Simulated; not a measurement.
Timings for C4H7ClGeO: r²SCAN, CCSD(T) and more

C4H7ClGeO (SMILES O=C=C(Cl)C[CH2][GeH3]) has 14 atoms, and is taken here as neutral and with spin multiplicity 1. A run at the CCSD(T)/def2-SVP level (155 basis functions) finished in 52 s, on 4 threads of an Arm Neoverse V1. Every run below took under a minute.

Neighbour distances include: Ge–C 1.98 Å, C–Cl 1.76 Å, C–O 1.17 Å, C–C 1.32 to 1.54 Å. Single points, computed with an electronic-structure code. Hardware for each run: 4 threads of an Arm Neoverse V1.

Method   Basis                       Energy (hartree)  Correlation energy (hartree)  Wall time  Notes
MP2      def2-TZVPP (343 functions)  −2766.65338       −1.33188                      13 s       19 frozen orbitals
CCSD(T)  def2-SVP (155 functions)    −2765.81421       −1.17917                      52 s       19 frozen orbitals

No ratio is drawn from the two times, since the runs differ in settings.

Another geometry was used too. Neighbour distances include: Ge–C 1.98 Å, C–Cl 1.74 Å, C–O 1.16 Å, C–C 1.30 to 1.53 Å. Single point, run with an electronic-structure code. Settings: def2-SVP (155 functions); no search from other starts. r²SCAN-D4 took 2.5 s on 4 threads of an Arm Neoverse V1. Result: energy −2768.26484 hartree.

The CCSD(T)/def2-SVP run was launched with:
    dft run input.yaml --threads 4 --pin off --max-ram 7830MiB --events-out events.jsonl --progress --plain --runs-dir runs

Times are wall-clock times, each measured once on a host shared with other jobs, which makes it rough. The times of the program are those of a development build of December 2026. Unless noted, its times include a search for a lower state from other starts. The results hold for the settings shown, and need not be converged.
